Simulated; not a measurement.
# What PBE and PBE0 cost for Ge19AsH36

Ge19AsH36 has 56 atoms, and is taken here with a charge of −1 and with spin multiplicity 3, which need not be its ground state. A run at the PBE0-D4/def2-TZVP level (1176 basis functions) finished in 25 s, on one NVIDIA H100 GPU and 11 threads of an AMD EPYC 7R13 (Zen 3), building on an earlier run. Every run below took under a minute.

Neighbour distances: Ge–As 2.47 Å, Ge–Ge 2.44 to 2.62 Å, As–H 1.54 to 1.56 Å, Ge–H 1.55 to 1.59 Å. Single points, run with an electronic-structure code. Settings: unrestricted; no search from other starts. Each one ran with one NVIDIA H100 GPU and 11 threads of an AMD EPYC 7R13 (Zen 3).
- PBE-D4 (def2-TZVP, 1176 functions; density fitting; started from an earlier run): 11 s; energy −41714.59556 hartree
- r²SCAN-D4 (def2-TZVP, 1176 functions; density fitting; started from an earlier run): 14 s; energy −41720.74367 hartree
- HF (STO-3G, 396 functions): 7.5 s; energy −41214.09074 hartree
- PBE0-D4 (def2-TZVP, 1176 functions; density fitting; started from an earlier run): 25 s; energy −41715.71860 hartree
- r²SCAN0-D4 (def2-TZVP, 1176 functions; density fitting; started from an earlier run): 27 s; energy −41720.38315 hartree

No ratio to PBE-D4/def2-TZVP is drawn for r²SCAN-D4/def2-TZVP, PBE0-D4/def2-TZVP or r²SCAN0-D4/def2-TZVP, because of a start from an earlier run. The highest filled level lies above zero in at least one run, where the extra charge is then held only by the finite basis.

The PBE0-D4/def2-TZVP run was launched with `dft run in.yaml --threads 11 --pin off --events-out ev --progress --plain --max-ram 174080MiB --backend cuda --devices 0, --max-vram 75GiB`.

Times are wall-clock times, each measured once on a host shared with other jobs, which makes it rough. The program was a development build of December 2026, and later builds may differ in speed. The results hold for the settings shown, and need not be converged.
